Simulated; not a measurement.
CBrCl2Si at 4 levels of theory: results, times and hardware

CBrCl2Si (SMILES Cl[Si]=C(Cl)Br) has 5 atoms, and is taken here as neutral and with spin multiplicity 2. A run at the CCSD(T)/def2-SVP level (100 basis functions) took 38 s, on 2 threads of an Arm Neoverse V2.

Neighbour distances: C–Br 1.87 Å, Si–Cl 2.10 Å, C–Cl 1.70 Å, Si–C 1.89 Å. Single points, computed with an electronic-structure code. Settings: unrestricted. Each run used 2 threads of an Arm Neoverse V2.

Method   Basis                       Energy (hartree)  Correlation energy (hartree)  Dipole (D)  Wall time  Notes
PBE0     def2-TZVPD (229 functions)  −3821.41074       –                             1.18        28 s       also forces
MP2      def2-TZVPP (205 functions)  −3819.11608       −0.88267                      –           29 s       25 frozen orbitals
CCSD(T)  def2-SVP (100 functions)    −3818.19962       −0.74876                      –           38 s       25 frozen orbitals

No ratio to PBE0/def2-TZVPD is drawn for MP2/def2-TZVPP or CCSD(T)/def2-SVP, since the runs differ in settings.

Another geometry was used too. Neighbour distances: C–Br 1.92 Å, Si–Cl 2.03 Å, C–Cl 1.72 Å, Si–C 1.87 Å. Single point, computed with an electronic-structure code. Settings: def2-SVP (100 functions); unrestricted; no search from other starts. r²SCAN-D4 took 5.1 s on 2 threads of an Arm Neoverse V2. Result: energy −3821.28250 hartree.

The CCSD(T)/def2-SVP run was launched with:
    dft run input.yaml --threads 2 --pin off --max-ram 4350MiB --events-out events.jsonl --progress --plain --runs-dir runs

Times are wall-clock times, each measured once on a host shared with other jobs, which makes it rough. The times of the program are those of a development build of December 2026. Unless noted, its times include a search for a lower state from other starts. Results belong to these settings; their convergence is not shown here.
